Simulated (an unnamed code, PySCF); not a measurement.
# The cost of calculations on CH5F2NSi

CH5F2NSi has 10 atoms, and is taken here as neutral and with spin multiplicity 1. A run at the CCSD(T)/def2-TZVPP level (236 basis functions) finished in 2.6 min in the unnamed code, on 4 threads of an Intel Xeon at 2.5 GHz.

Neighbour distances include: Si–F 1.59 Å, Si–N 1.68 Å, C–N 1.45 Å, Si–H 1.47 Å. The geometry need not be a minimum. Single points, computed with the unnamed code. Each one ran with 4 threads of an Intel Xeon at 2.5 GHz.

| Method | Basis | Energy (hartree) | Correlation energy (hartree) | HOMO–LUMO gap (eV) | Wall time | Notes |
| --- | --- | --- | --- | --- | --- | --- |
| LDA | def2-TZVPP (236 functions) | −582.08809 | – | – | 2.4 s |  |
| PBE-D4 | def2-TZVPP (236 functions) | −584.88843 | – | – | 3.3 s |  |
| B97M-V | def2-TZVPP (236 functions) | −585.19513 | – | – | 11 s |  |
| r²SCAN-D4 | def2-TZVPP (236 functions) | −585.19002 | – | – | 6.0 s |  |
| HF | STO-3G (34 functions) | −575.79567 | – | – | 0.35 s |  |
| B3LYP-D4 | def2-TZVPP (236 functions) | −585.38816 | – | – | 4.5 s |  |
| PBE0-D4 | def2-TZVPP (236 functions) | −584.92901 | – | 8.48 | 4.7 s |  |
| ωB97M-V | def2-TZVPP (236 functions) | −585.24035 | – | – | 12 s |  |
| B2PLYP | def2-TZVPP (236 functions) | −585.05003 | – | – | 9.0 s | 9 frozen orbitals |
| MP2 | def2-QZVPP (448 functions) | −584.46770 | −1.08755 | – | 36 s | 9 frozen orbitals |
| RPA@PBE | def2-TZVPP (236 functions) | −584.87094 | −1.57639 | – | 8.0 s | 9 frozen orbitals |
| CCSD(T) | def2-TZVPP (236 functions) | −584.41878 | −1.06297 | – | 2.6 min | 9 frozen orbitals |

With matching settings and hardware, B2PLYP/def2-TZVPP took about 2.7 times as long as PBE-D4/def2-TZVPP, RPA@PBE/def2-TZVPP about 2.4 times and CCSD(T)/def2-TZVPP about 47 times. No ratio to PBE-D4/def2-TZVPP is drawn for MP2/def2-QZVPP, since the runs differ in settings.

Another geometry was used too. Neighbour distances include: Si–F 1.61 Å, Si–N 1.70 Å, C–N 1.44 Å, Si–H 1.48 Å. NMR calculations, computed with PySCF 2.14.0 (with in-house routines). Settings: pcSseg-2 (257 functions); density fitting. Each run used 1 thread of an Intel Xeon Platinum 8259CL (Cascade Lake).

| Method | Mean C shielding (ppm) | Mean H shielding (ppm) | HOMO–LUMO gap (eV) |
| --- | --- | --- | --- |
| PBE | 150.5 | 28.24 | 5.68 |
| B3LYP | 150.7 | 28.55 | 7.32 |

The CCSD(T)/def2-TZVPP run was launched with `dft run in.yaml --threads 4 --pin off --events-out ev --progress --plain --max-ram 9574MiB`.

Each time is the wall time of a single run on a host shared with other jobs, which makes it rough. The times of the unnamed code are those of a development build of December 2026. Unless noted, its times include a search for a lower state from other starts. The results hold for the settings shown, and need not be converged.
